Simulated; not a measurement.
What PBE and B3LYP cost for CH30Ge19

CH30Ge19 has 50 atoms, and is taken here with a charge of +1 and with spin multiplicity 2. A run at the B3LYP-D4/def2-TZVP level (1123 basis functions) finished in 43 s, on one NVIDIA H100 GPU and 11 threads of an AMD EPYC 7R13 (Zen 3), building on an earlier run. Every run below took under five minutes.

Neighbour distances: Ge–Ge 2.43 to 2.44 Å, Ge–C 1.97 Å, Ge–H 1.54 to 1.55 Å, C–H 1.10 Å. Single points, run with an electronic-structure code. Settings: def2-TZVP (1123 functions); unrestricted; no search from other starts; density fitting. Each run used one NVIDIA H100 GPU and 11 threads of an AMD EPYC 7R13 (Zen 3).

Method    Energy (hartree)  Wall time  Notes
PBE-D4    −39513.41464      28 s       started from an earlier run
B3LYP-D4  −39520.40136      43 s       started from an earlier run
PBE0-D4   −39514.46906      84 s

No ratio to PBE-D4 is drawn for B3LYP-D4 or PBE0-D4, because of different settings or a start from an earlier run.

The B3LYP-D4 run was launched with:
    dft run in.yaml --threads 11 --pin off --events-out ev --progress --plain --max-ram 174080MiB --backend cuda --devices 0, --max-vram 75GiB

Each time is the wall time of a single run on a host shared with other jobs, which makes it rough. The program was a development build of December 2026, and later builds may differ in speed. The results hold for the settings shown, and need not be converged.
